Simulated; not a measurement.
C2H4BN: results and run times by method

C2H4BN has 8 atoms, and is taken here with a charge of +1 and with spin multiplicity 2. A run at the MP2/def2-QZVPP level (348 basis functions) took 1.7 min, on 2 threads of an Arm Neoverse V1.

Neighbour distances include: C–C 1.21 Å, B–N 1.39 Å, B–C 1.53 Å, N–H 1.00 to 1.01 Å. Single points, run with an electronic-structure code. Settings: unrestricted. Each run used 2 threads of an Arm Neoverse V1.

Method     Basis                       Energy (hartree)  Correlation energy (hartree)  Wall time  Notes
PBE-D4     def2-TZVPP (180 functions)  −157.69058        –                             12 s
r²SCAN-D4  def2-TZVPP (180 functions)  −157.80416        –                             30 s
B3LYP-D4   def2-TZVPP (180 functions)  −157.91592        –                             13 s
PBE0-D4    def2-TZVPP (180 functions)  −157.69850        –                             13 s
ωB97M-V    def2-TZVPP (180 functions)  −157.82307        –                             80 s
B2PLYP     def2-TZVPP (180 functions)  −157.75664        –                             30 s       4 frozen orbitals
MP2        def2-TZVPP (180 functions)  −157.46896        −0.54795                      27 s       4 frozen orbitals
MP2        def2-QZVPP (348 functions)  −157.51415        −0.58607                      1.7 min    4 frozen orbitals

No ratio to PBE-D4/def2-TZVPP is drawn for the higher levels, because of different settings or searches for a lower state.

The MP2/def2-QZVPP run was launched with:
    dft run in.yaml --threads 2 --pin off --events-out ev --progress --plain --max-ram 4352MiB

Each time is the wall time of a single run on a host shared with other jobs, which makes it rough. The program was a development build of December 2026, and later builds may differ in speed. Unless noted, its times include a search for a lower state from other starts. The results hold for the settings shown, and need not be converged.
